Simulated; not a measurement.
# The cost of calculations on CH4NSi

CH4NSi has 7 atoms, and is taken here as neutral and with spin multiplicity 2. A run at the CCSD(T)/def2-TZVPP level (160 basis functions) needed 69 s, on 2 threads of an Arm Neoverse V1. Every run below took under five minutes.

Neighbour distances: Si–C 1.86 Å, C–N 1.23 Å, Si–H 1.48 to 1.49 Å, N–H 1.02 Å. Single points, run with an electronic-structure code. Settings: def2-TZVPP (160 functions); unrestricted. Hardware for each run: 2 threads of an Arm Neoverse V1.

| Method | Energy (hartree) | Correlation energy (hartree) | Wall time | Notes |
| --- | --- | --- | --- | --- |
| PBE-D4 | −384.45198 | – | 2.5 s |  |
| r²SCAN-D4 | −384.63758 | – | 6.0 s |  |
| B3LYP-D4 | −384.75319 | – | 3.5 s |  |
| PBE0-D4 | −384.48309 | – | 3.5 s |  |
| ωB97M-V | −384.65196 | – | 11 s |  |
| CCSD(T) | −384.07474 | −0.51608 | 69 s | 7 frozen orbitals |

No ratio to PBE-D4 is drawn for the higher levels, because of different settings or searches for a lower state.

The CCSD(T) run was launched with `dft run in.yaml --threads 2 --pin off --events-out ev --progress --plain --max-ram 4352MiB`.

Each time is the wall time of a single run on a host shared with other jobs, which makes it rough. The program was a development build of December 2026, and later builds may differ in speed. Unless noted, its times include a search for a lower state from other starts. Results belong to these settings; their convergence is not shown here.
